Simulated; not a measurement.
# CH4AlS at 6 levels of theory: results, times and hardware

CH4AlS has 7 atoms, and is taken here as neutral and with spin multiplicity 2. A run at the CCSD(T)/def2-TZVPP level (171 basis functions) needed 83 s, on 2 threads of an Arm Neoverse V2. Every run below took under five minutes.

Neighbour distances include: Al–S 2.52 Å, C–S 1.85 Å, Al–C 1.97 Å, S–H 1.34 Å. Single points, run with an electronic-structure code. Settings: def2-TZVPP (171 functions); unrestricted. Each one ran with 2 threads of an Arm Neoverse V2.

| Method | Energy (hartree) | Correlation energy (hartree) | Wall time | Notes |
| --- | --- | --- | --- | --- |
| PBE-D4 | −680.75741 | – | 3.4 s |  |
| r²SCAN-D4 | −681.04093 | – | 8.0 s |  |
| B3LYP-D4 | −681.16801 | – | 4.7 s |  |
| PBE0-D4 | −680.81897 | – | 5.5 s |  |
| ωB97M-V | −681.04589 | – | 15 s |  |
| CCSD(T) | −680.11420 | −0.47794 | 83 s | 11 frozen orbitals |

No ratio to PBE-D4 is drawn for the higher levels, because of different settings or searches for a lower state.

The CCSD(T) run was launched with `dft run in.yaml --threads 2 --pin off --events-out ev --progress --plain --max-ram 4352MiB`.

Each time is the wall time of a single run on a shared host, where other jobs can slow it. The times of the program are those of a development build of December 2026. Unless noted, its times include a search for a lower state from other starts. Results belong to these settings; their convergence is not shown here.
